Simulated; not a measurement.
# The cost of calculations on LuCo4B4

The system is a crystal of composition LuCo4B4. A run at the r²SCAN level (18 atoms, 7×7×5 k mesh) took 5.1 min, on 2 threads of an Arm Neoverse V2. Every run below took under ten minutes.

Cell: 18 atoms, space group P4_2/nmc, edges of 4.978, 4.978 and 6.921 Å, angles of 90°, 9.53 Å³ per atom. Single points with forces and stress, run with an electronic-structure code.
- PBE (plane waves to 420 eV with PAW; 4×4×4 mesh; no spin polarisation): 43 s on 1 thread of an AMD EPYC 7R43 (Zen 3); no gap, pressure 0.2 GPa, largest force 0.092 eV/Å
- r²SCAN (plane waves to 500 eV with PAW; 7×7×5 mesh; spin-polarised; also populations and field gradients): 5.1 min on 2 threads of an Arm Neoverse V2; no gap, pressure −2.8 GPa, largest force 0.497 eV/Å, net moment 5.12 μB

No ratio is drawn from the two times, since the runs differ in hardware and settings.

The r²SCAN run was launched with `dft run input.yaml --threads 2 --pin off --max-ram 5120MiB --backend cpu --events-out ev --progress --plain --runs-dir out`.

Each time is the wall time of a single run on a shared host, where other jobs can slow it. The program was a development build of December 2026, and later builds may differ in speed. With spin, its times can include a search for a lower state. The results hold for the settings shown, and need not be converged.
